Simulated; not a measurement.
# C6H9FO: results and run times by method

C6H9FO (SMILES O=CC1(F)CCCC1) has 17 atoms, and is taken here as neutral and with spin multiplicity 1. A run at the CCSD(T)/def2-SVP level (157 basis functions) finished in 2.9 min, on 2 threads of an Intel Xeon at 2.5 GHz (Skylake/Cascade Lake). Every run below took under five minutes.

Neighbour distances: C–F 1.40 Å, C–O 1.20 Å, C–C 1.52 to 1.55 Å, C–H 1.10 to 1.12 Å. Single points, computed with an electronic-structure code. Hardware for each run: 2 threads of an Intel Xeon at 2.5 GHz (Skylake/Cascade Lake).

| Method | Basis | Energy (hartree) | Correlation energy (hartree) | Wall time | Notes |
| --- | --- | --- | --- | --- | --- |
| MP2 | def2-TZVPP (374 functions) | −408.37833 | −1.47592 | 64 s | 8 frozen orbitals |
| CCSD(T) | def2-SVP (157 functions) | −407.72300 | −1.28996 | 2.9 min | 8 frozen orbitals |

No cost ratio is given, since the runs differ in settings.

Another geometry was used too. Neighbour distances: C–F 1.38 Å, C–O 1.19 Å, C–C 1.51 to 1.54 Å, C–H 1.09 to 1.11 Å. Single point, run with an electronic-structure code. Settings: def2-SVP (157 functions); no search from other starts. r²SCAN-D4 took 7.2 s on 2 threads of an Intel Xeon at 2.5 GHz (Skylake/Cascade Lake). Result: energy −408.58343 hartree, HOMO–LUMO gap 4.52 eV.

The CCSD(T)/def2-SVP run was launched with `dft run input.yaml --threads 2 --pin off --max-ram 5220MiB --events-out events.jsonl --progress --plain --runs-dir runs`.

Each time is the wall time of a single run on a shared host, where other jobs can slow it. The times of the program are those of a development build of December 2026. Unless noted, its times include a search for a lower state from other starts. The results hold for the settings shown, and need not be converged.
